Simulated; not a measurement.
# AlNH3 at 10 levels of theory: results, times and hardware

AlNH3 has 5 atoms, and is taken here with a charge of +1 and with spin multiplicity 1. A run at the CCSD(T)/cc-pVDZ level (47 basis functions) took 2.6 s, on 1 thread of an Arm Neoverse V1. Every run below took under a minute.

Neighbour distances: Al–N 1.74 Å, Al–H 1.58 Å, N–H 1.00 Å. Single points, run with an electronic-structure code.

| Method | Basis | Energy (hartree) | Correlation energy (hartree) | Wall time | Hardware | Notes |
| --- | --- | --- | --- | --- | --- | --- |
| PBE | cc-pVTZ (106 functions) | −298.37287 | – | 19 s | 1 thread, AMD EPYC 7R13 (Zen 3) | unrestricted |
| r²SCAN | cc-pVTZ (106 functions) | −298.52591 | – | 41 s | 1 thread, AMD EPYC 7R13 (Zen 3) | unrestricted; also forces |
| HF | cc-pVTZ (106 functions) | −297.77002 | – | 6.0 s | 1 thread, AMD EPYC 7R13 (Zen 3) | unrestricted |
| B3LYP | cc-pVTZ (106 functions) | −298.60566 | – | 12 s | 1 thread, AMD EPYC 7R13 (Zen 3) | unrestricted |
| PBE0 | cc-pVTZ (106 functions) | −298.39360 | – | 13 s | 1 thread, AMD EPYC 7R13 (Zen 3) | unrestricted; also forces |
| ωB97X-V | cc-pVTZ (106 functions) | −298.50682 | – | 36 s | 1 thread, AMD EPYC 7R13 (Zen 3) | unrestricted |
| B2PLYP | cc-pVTZ (106 functions) | −298.40956 | – | 17 s | 1 thread, AMD EPYC 7R13 (Zen 3) | 6 frozen orbitals; unrestricted |
| RPA@PBE | cc-pVTZ (106 functions) | −298.19197 | −0.48965 | 25 s | 1 thread, AMD EPYC 7R13 (Zen 3) | 6 frozen orbitals; unrestricted |
| CCSD(T) | cc-pVDZ (47 functions) | −297.93372 | −0.25280 | 2.6 s | 1 thread, Arm Neoverse V1 | 6 frozen orbitals |
| CCSDTQ | STO-3G (17 functions) | −294.28328 | −0.11925 | 41 s | 1 thread, Arm Neoverse V1 | no frozen orbitals |

No ratio to PBE/cc-pVTZ is drawn for the higher levels, because of different hardware or settings or searches for a lower state. ⟨S²⟩ of the unrestricted determinant reaches 1.00, against 0.00 for a pure spin state. The T1 diagnostic reaches 0.097, so coupled cluster is less dependable here than usual.

The CCSD(T)/cc-pVDZ run was launched with `dft run in.yaml --threads 1 --pin off --events-out ev --progress --plain --max-ram 2393MiB`.

Each time is the wall time of a single run on a shared host, where other jobs can slow it. The times of the program are those of a development build of December 2026. Unless noted, its times include a search for a lower state from other starts. Results belong to these settings; their convergence is not shown here.
